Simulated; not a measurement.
# The cost of calculations on B63N63Cl

The system is a supercell of composition B63N63Cl with a charge of −1 per cell. A run at the HSE06 level (127 atoms, 1×1×1 shifted k mesh) needed 18 s, on one NVIDIA H100 GPU and 4 threads of an AMD EPYC 7R13 (Zen 3), building on an earlier run. Every run below took under a minute.

Cell: 127 atoms, edges of 9.953, 9.953 and 12.991 Å, angles of 90°, 90° and 120°, 8.78 Å³ per atom. Single points with forces, computed with an electronic-structure code. Settings: no spin polarisation. Each one ran with one NVIDIA H100 GPU and 4 threads of an AMD EPYC 7R13 (Zen 3).
- PBE (plane waves to 420 eV with PAW (an earlier set); 2×2×2 shifted mesh; started from an earlier run; also populations and analysis of states): 8.7 s; gap 2.34 eV, largest force 0.107 eV/Å
- r²SCAN (plane waves to 500 eV with PAW (an earlier set); 1×1×1 shifted mesh): 4.9 s; gap 2.92 eV, largest force 0.330 eV/Å
- HSE06 (plane waves to 420 eV with PAW (an earlier set); 1×1×1 shifted mesh; started from an earlier run; also populations and analysis of states): 18 s; gap 3.80 eV, largest force 0.428 eV/Å

No ratio to PBE is drawn for r²SCAN or HSE06, since the runs differ in settings.

Times are wall-clock times, each measured once on a host shared with other jobs, which makes it rough. Other jobs may have used the GPU too. The times of the program are those of a development build of December 2026. Gaps lie between the cell's highest filled and lowest empty level on the k mesh. The 1×1×1 mesh is coarse, and a denser one would cost more. Results belong to these settings; their convergence is not shown here.
